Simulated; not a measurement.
# Timings for GaF4: PBE, CCSD(T) and more

GaF4 has 5 atoms, and is taken here as neutral and with spin multiplicity 2. A run at the CCSD(T)/def2-SVPD level (130 basis functions) finished in 4.3 min, on 4 threads of an Arm Neoverse N1, building on an earlier run. Every run below took under five minutes.

Neighbour distances: Ga–F 1.80 Å. Single points, computed with an electronic-structure code. Settings: unrestricted; no search from other starts; started from an earlier run. Each run used 4 threads of an Arm Neoverse N1.

| Method | Basis | Energy (hartree) | Correlation energy (hartree) | Wall time | Notes |
| --- | --- | --- | --- | --- | --- |
| PBE-D4 | def2-TZVPD (214 functions) | −2323.78639 | – | 14 s |  |
| r²SCAN-D4 | def2-TZVPD (214 functions) | −2324.27048 | – | 32 s |  |
| PBE0-D4 | def2-TZVPD (214 functions) | −2323.78101 | – | 28 s |  |
| CCSD(T) | def2-SVPD (130 functions) | −2321.44138 | −0.98567 | 4.3 min | 13 frozen orbitals |

No ratio to PBE-D4/def2-TZVPD is drawn for r²SCAN-D4/def2-TZVPD, PBE0-D4/def2-TZVPD or CCSD(T)/def2-SVPD, because of different settings or a start from an earlier run.

The CCSD(T)/def2-SVPD run was launched with `dft run in.yaml --threads 4 --pin off --events-out ev --progress --plain --max-ram 3916MiB`.

Each time is the wall time of a single run on a host shared with other jobs, which makes it rough. The times of the program are those of a development build of December 2026. Results belong to these settings; their convergence is not shown here.
